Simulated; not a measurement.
# The cost of calculations on C6H3ClN2

C6H3ClN2 (SMILES C#Cc1cnc(Cl)cn1) has 12 atoms, and is taken here as neutral and with spin multiplicity 1. A run at the CCSD(T)/def2-SVP level (145 basis functions) finished in 2.6 min, on 2 threads of an AMD EPYC (Zen 3). Every run below took under five minutes.

Neighbour distances: C–Cl 1.74 Å, C–N 1.32 to 1.35 Å, C–C 1.21 to 1.43 Å, C–H 1.07 to 1.09 Å. Single points, run with an electronic-structure code. Each run used 2 threads of an AMD EPYC (Zen 3).

| Method | Basis | Energy (hartree) | Correlation energy (hartree) | Wall time | Notes |
| --- | --- | --- | --- | --- | --- |
| MP2 | def2-TZVPP (332 functions) | −798.89304 | −1.49290 | 72 s | 13 frozen orbitals |
| CCSD(T) | def2-SVP (145 functions) | −798.16088 | −1.29964 | 2.6 min | 13 frozen orbitals |

No ratio is drawn from the two times, since the runs differ in settings.

Another geometry was used too. Neighbour distances: C–Cl 1.72 Å, C–N 1.31 to 1.34 Å, C–C 1.20 to 1.41 Å, C–H 1.05 to 1.08 Å. Single point, run with an electronic-structure code. Settings: def2-SVP (145 functions); no search from other starts. r²SCAN-D4 took 9.1 s on 2 threads of an AMD EPYC (Zen 3). Result: energy −799.44527 hartree, HOMO–LUMO gap 3.77 eV.

The CCSD(T)/def2-SVP run was launched with `dft run input.yaml --threads 2 --pin off --max-ram 5220MiB --events-out events.jsonl --progress --plain --runs-dir runs`.

Each time is the wall time of a single run on a shared host, where other jobs can slow it. The times of the program are those of a development build of December 2026. Unless noted, its times include a search for a lower state from other starts. The results hold for the settings shown, and need not be converged.
